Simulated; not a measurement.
# How long does CCSD(T) take for CH3LiN?

CH3LiN has 6 atoms, and is taken here with a charge of −1 and with spin multiplicity 1. A run at the CCSD(T)/def2-TZVPPD level (147 basis functions) took 16 s, on 2 threads of an Arm Neoverse V2. Every run below took under a minute.

Neighbour distances: C–N 1.26 Å, N–H 1.03 Å, C–H 1.09 to 1.10 Å. No bond of normal length joins Li and CH3N, which come within 3.49 Å. Single points, computed with an electronic-structure code. Settings: def2-TZVPPD (147 functions). Each run used 2 threads of an Arm Neoverse V2.

| Method | Energy (hartree) | Correlation energy (hartree) | HOMO–LUMO gap (eV) | Wall time | Notes |
| --- | --- | --- | --- | --- | --- |
| PBE-D4 | −102.03755 | – | – | 1.6 s |  |
| r²SCAN-D4 | −102.10893 | – | – | 3.8 s |  |
| B3LYP-D4 | −102.19590 | – | – | 1.4 s |  |
| PBE0-D4 | −102.04504 | – | 1.93 | 1.3 s |  |
| ωB97M-V | −102.11501 | – | – | 5.5 s |  |
| CCSD(T) | −101.97132 | −0.47589 | – | 16 s | 2 frozen orbitals |

On like hardware and at like settings, r²SCAN-D4 took about 2.3 times as long as PBE-D4, ωB97M-V about 3.4 times and CCSD(T) about 9.7 times. The highest filled level lies above zero in at least one run, where the extra charge is then held only by the finite basis.

The CCSD(T) run was launched with `dft run in.yaml --threads 2 --pin off --events-out ev --progress --plain --max-ram 4352MiB`.

Times are wall-clock times, each measured once on a host shared with other jobs, which makes it rough. The program was a development build of December 2026, and later builds may differ in speed. Unless noted, its times include a search for a lower state from other starts. Results belong to these settings; their convergence is not shown here.
